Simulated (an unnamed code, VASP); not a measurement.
LuAsO4 at 2 levels of theory: results, times and hardware

The system is a crystal of composition LuAsO4. A relaxation of cell and atoms at the r²SCAN+rVV10 level (6 atoms, 6×6×6 k mesh) finished in 2.1 h in VASP, with 1 MPI rank on an Intel Xeon.

Starting cell: 6 atoms, space group I-42m, edges of 4.593 Å, angles of 97.8°, 115.6° and 115.6°, 12.06 Å³ per atom. Relaxation of cell and atoms, computed with VASP 6.6.1. Settings: plane waves to 660 eV with PAW (As, Lu, O); a 6×6×6 k mesh; no spin polarisation. r²SCAN+rVV10 took 2.1 h with 1 MPI rank on an Intel Xeon. Result: relaxed volume 12.08 Å³/atom, gap 4.11 eV.

The time of r²SCAN+rVV10 includes a first relaxation with PBE, which took 37 min.

Starting cell: 6 atoms, space group I222, edges of 4.892 Å, angles of 128.6°, 122.7° and 80.5°, 12.38 Å³ per atom. Relaxation of cell and atoms, computed with the unnamed code. Settings: plane waves to 420 eV with PAW; a 6×6×6 k mesh; no spin polarisation. PBEsol result: relaxed volume 12.06 Å³/atom, gap 3.34 eV.

Each step of the r²SCAN+rVV10 run was launched with:
    mpirun -np 1 vasp_std > vasp.out

Each time is the wall time of a single run on a shared host, where other jobs can slow it. The unnamed code was a development build of December 2026. Gaps are read on the k mesh, which can miss the band edges. The results hold for the settings shown, and need not be converged.
